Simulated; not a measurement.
# The cost of calculations on C5H13Al

C5H13Al (SMILES CC(C)(C)[CH2][AlH2]) has 19 atoms, and is taken here as neutral and with spin multiplicity 1. A run at the CCSD(T)/def2-SVP level (153 basis functions) finished in 30 s, on 4 threads of an Arm Neoverse V2. Every run below took under a minute.

Neighbour distances: Al–C 1.96 Å, C–C 1.53 Å, Al–H 1.59 Å, C–H 1.09 to 1.10 Å. Single points, run with an electronic-structure code. Each run used 4 threads of an Arm Neoverse V2.

| Method | Basis | Energy (hartree) | Correlation energy (hartree) | HOMO–LUMO gap (eV) | Dipole (D) | Wall time | Notes |
| --- | --- | --- | --- | --- | --- | --- | --- |
| BLYP-D4 | def2-TZVPP (379 functions) | −440.75699 | – | 4.28 | – | 4.8 s |  |
| revPBE-D4 | def2-TZVPP (379 functions) | −440.78066 | – | 4.36 | – | 4.8 s |  |
| B97M-V | def2-TZVPP (379 functions) | −440.81351 | – | 4.74 | – | 21 s |  |
| r²SCAN-D4 | def2-TZVPP (379 functions) | −440.70229 | – | 4.85 | 0.94 | 11 s | also forces |
| HSE06-D4 | def2-TZVPP (379 functions) | −440.48143 | – | 5.51 | – | 8.5 s |  |
| PBE0-D4 | def2-TZVPP (379 functions) | −440.50188 | – | 6.27 | – | 7.0 s |  |
| ωB97X-V | def2-TZVPP (379 functions) | −440.76492 | – | 10.50 | – | 17 s |  |
| B2PLYP | def2-TZVPP (379 functions) | −440.53898 | – | – | – | 15 s | 10 frozen orbitals |
| MP2 | def2-TZVPP (379 functions) | −439.86738 | −0.97573 | – | – | 11 s | 10 frozen orbitals |
| RPA@PBE | def2-TZVPP (379 functions) | −440.51671 | −1.68617 | – | – | 15 s | 10 frozen orbitals |
| CCSD(T) | def2-SVP (153 functions) | −439.50611 | −0.90960 | – | – | 30 s | 10 frozen orbitals |

With matching settings and hardware, B2PLYP/def2-TZVPP took about 3.0 times as long as BLYP-D4/def2-TZVPP, MP2/def2-TZVPP about 2.2 times and RPA@PBE/def2-TZVPP about 3.1 times. No ratio to BLYP-D4/def2-TZVPP is drawn for r²SCAN-D4/def2-TZVPP or CCSD(T)/def2-SVP, since the runs differ in settings.

The CCSD(T)/def2-SVP run was launched with `dft run in.yaml --threads 4 --pin off --events-out ev --progress --plain --max-ram 11315MiB`.

Times are wall-clock times, each measured once on a shared host, where other jobs can slow it. The program was a development build of December 2026, and later builds may differ in speed. Unless noted, its times include a search for a lower state from other starts. Results belong to these settings; their convergence is not shown here.
